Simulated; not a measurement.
# How long does CCSD(T) take for CH4BClOS?

CH4BClOS (SMILES SCOBCl) has 9 atoms, and is taken here as neutral and with spin multiplicity 1. A run at the CCSD(T)/def2-TZVPP level (233 basis functions) took 93 s, on 4 threads of an Arm Neoverse V1. Every run below took under five minutes.

Neighbour distances include: C–S 1.80 Å, B–Cl 1.75 Å, C–O 1.41 Å, B–O 1.34 Å. Single points, run with an electronic-structure code. Hardware for each run: 4 threads of an Arm Neoverse V1.

| Method | Basis | Energy (hartree) | Correlation energy (hartree) | HOMO–LUMO gap (eV) | Dipole (D) | Wall time | Notes |
| --- | --- | --- | --- | --- | --- | --- | --- |
| PBE-D4 | def2-TZVPP (233 functions) | −998.60830 | – | 4.71 | 1.95 | 2.1 s | also forces |
| r²SCAN-D4 | def2-TZVPP (233 functions) | −999.00243 | – | 5.30 | 1.99 | 4.3 s | also forces |
| PBE0-D4 | def2-TZVPP (233 functions) | −998.68806 | – | 6.96 | – | 2.7 s |  |
| ωB97M-V | def2-TZVPP (233 functions) | −999.03840 | – | 11.22 | 2.03 | 9.5 s | also forces |
| ωB97X-V | def2-TZVPP (233 functions) | −998.96653 | – | 11.60 | – | 7.0 s |  |
| B2PLYP | def2-TZVPP (233 functions) | −998.76995 | – | – | – | 4.5 s | 13 frozen orbitals |
| MP2 | def2-QZVPP (431 functions) | −997.90624 | −0.93957 | – | – | 16 s | 13 frozen orbitals |
| CCSD(T) | def2-TZVPP (233 functions) | −997.89316 | −0.95711 | – | – | 93 s | 13 frozen orbitals |

At the same numerical settings on the same kind of machine, r²SCAN-D4/def2-TZVPP took about 2.0 times as long as PBE-D4/def2-TZVPP, and ωB97M-V/def2-TZVPP about 4.4 times. No ratio to PBE-D4/def2-TZVPP is drawn for the other higher levels, since the runs differ in settings.

The CCSD(T)/def2-TZVPP run was launched with `dft run in.yaml --threads 4 --pin off --events-out ev --progress --plain --max-ram 10444MiB`.

Times are wall-clock times, each measured once on a shared host, where other jobs can slow it. The times of the program are those of a development build of December 2026. Unless noted, its times include a search for a lower state from other starts. The results hold for the settings shown, and need not be converged.
